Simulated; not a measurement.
How long does RPA@PBE take for FeSO3?

FeSO3 has 5 atoms, and is taken here as neutral and with spin multiplicity 1. A run at the RPA@PBE/def2-TZVP level (175 basis functions) needed 13 s, on 4 threads of an Arm Neoverse V1, building on an earlier run. Every run below took under a minute.

Neighbour distances: Fe–S 2.01 Å, Fe–O 1.57 Å. Single points, run with an electronic-structure code. Settings: no search from other starts. Each run used 4 threads of an Arm Neoverse V1.

Method     Basis                      Energy (hartree)  Correlation energy (hartree)  HOMO–LUMO gap (eV)  Wall time  Notes
PBE-D4     def2-TZVP (175 functions)  −1887.03909       –                             1.01                1.5 s      started from an earlier run
B97M-V     def2-TZVP (175 functions)  −1887.11047       –                             1.08                5.0 s      started from an earlier run
r²SCAN-D4  def2-TZVP (175 functions)  −1887.45929       –                             1.08                3.8 s      started from an earlier run
HF         6-31G (67 functions)       −1883.60780       –                             7.31                0.85 s
B3LYP-D4   def2-TZVP (175 functions)  −1887.57197       –                             2.22                2.4 s      started from an earlier run
LC-ωPBE    def2-TZVP (175 functions)  −1886.99153       –                             6.81                6.0 s      started from an earlier run
PBE0-D4    def2-TZVP (175 functions)  −1886.88210       –                             2.56                2.4 s      started from an earlier run
PBE-QIDH   def2-TZVP (175 functions)  −1886.75195       –                             –                   6.0 s      13 frozen orbitals; started from an earlier run
MP2        def2-TZVP (175 functions)  −1885.70867       −1.74526                      –                   22 s       13 frozen orbitals; started from an earlier run
RPA@PBE    def2-TZVP (175 functions)  −1886.40495       −2.62869                      –                   13 s       13 frozen orbitals; started from an earlier run

No ratio to PBE-D4/def2-TZVP is drawn for the higher levels, because of a start from an earlier run.

The RPA@PBE/def2-TZVP run was launched with:
    dft run in.yaml --threads 4 --pin off --events-out ev --progress --plain --max-ram 3916MiB

Times are wall-clock times, each measured once on a shared host, where other jobs can slow it. The times of the program are those of a development build of December 2026. The results hold for the settings shown, and need not be converged.
